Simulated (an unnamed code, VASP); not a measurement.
# Mg2La: results and run times by method

The system is a periodic cell of composition Mg2La. A run at the r²SCAN level (24 atoms, 3×3×3 k mesh) finished in 8.4 s in the unnamed code, on 8 threads of an Intel Xeon Platinum 8488C (Sapphire Rapids).

Cell: 24 atoms, space group Fd-3m, edges of 8.681 Å, angles of 90°, 27.25 Å³ per atom. Single point, run with VASP 6.6.1. Settings: plane waves to 600 eV with PAW (La, Mg); a 3×3×3 k mesh; no spin polarisation; PBEsol. Result: no gap, pressure 0.0 GPa.

Another cell: 24 atoms, space group Fd-3m, edges of 8.794 Å, angles of 90°, 28.33 Å³ per atom. Single point with forces and stress, run with the unnamed code. Settings: plane waves to 500 eV with PAW; a 3×3×3 k mesh; no spin polarisation. r²SCAN took 8.4 s on 8 threads of an Intel Xeon Platinum 8488C (Sapphire Rapids). Result: gap 0.10 eV, pressure −0.1 GPa.

The r²SCAN run was launched with `dft run input.yaml --threads 8 --pin off --max-ram 14336MiB --backend cpu --events-out ev --progress --plain --runs-dir out`.

Times are wall-clock times, each measured once on a shared host, where other jobs can slow it. The times of the unnamed code are those of a development build of December 2026. Gaps are read on the k mesh, which can miss the band edges. Results belong to these settings; their convergence is not shown here.
